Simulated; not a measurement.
# Timings for ZrZnO3: PBE and r²SCAN

The system is a crystal of composition ZrZnO3. A run at the r²SCAN level (10 atoms, 6×6×6 k mesh) needed 21 s, on 2 threads of an Arm Neoverse V1.

Cell: 10 atoms, space group R-3, edges of 5.610 Å, angles of 57.1°, 11.66 Å³ per atom. Single points with forces, stress and bands on a path, run with an electronic-structure code. Settings: a 6×6×6 k mesh; no spin polarisation. Each run used 2 threads of an Arm Neoverse V1.
- PBE (plane waves to 420 eV with PAW): 9.2 s; gap 4.06 eV, pressure 4.6 GPa, largest force 0.049 eV/Å
- r²SCAN (plane waves to 500 eV with PAW): 21 s; gap 4.56 eV, pressure 0.0 GPa, largest force 0.002 eV/Å

No ratio is drawn from the two times, since the runs differ in settings.

The r²SCAN run was launched with `dft run input.yaml --threads 2 --pin off --max-ram 3686MiB --backend cpu --events-out ev --progress --plain --runs-dir out`.

Times are wall-clock times, each measured once on a shared host, where other jobs can slow it. The program was a development build of December 2026, and later builds may differ in speed. Gaps are read on the k mesh, which can miss the band edges. The results hold for the settings shown, and need not be converged.
